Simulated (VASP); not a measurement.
# How long does r²SCAN take for PtTlN?

The system is a crystal of composition PtTlN. A run at the r²SCAN level (3 atoms, 12×12×8 k mesh) finished in 97 min in VASP, with 1 MPI rank on an AMD EPYC (Zen 3).

Cell: 3 atoms, space group Immm, edges of 4.743, 4.743 and 6.094 Å, angles of 129.9°, 129.9° and 45.6°, 23.43 Å³ per atom. Single points with forces and stress, run with VASP 6.6.1. Settings: a 12×12×8 k mesh; no spin polarisation.

| Method | Basis | Gap (eV) | Pressure (GPa) | Wall time | Hardware | Notes |
| --- | --- | --- | --- | --- | --- | --- |
| PBE | PAW (N, Pt, Tl_d), 600 eV | none | −0.1 | 9.4 min | 1 MPI rank, Intel Xeon (Emerald Rapids) | also fields on a grid |
| r²SCAN | PAW (N, Pt, Tl_d), 660 eV | none | −2.3 | 97 min | 1 MPI rank, AMD EPYC (Zen 3) |  |

No ratio is drawn from the two times, since the runs differ in hardware and settings. The time of r²SCAN includes a first step with PBE, which took 21 min.

Each step of the r²SCAN run was launched with `mpirun -np 1 vasp_std > vasp.out`.

Each time is the wall time of a single run on a host shared with other jobs, which makes it rough. Results belong to these settings; their convergence is not shown here.
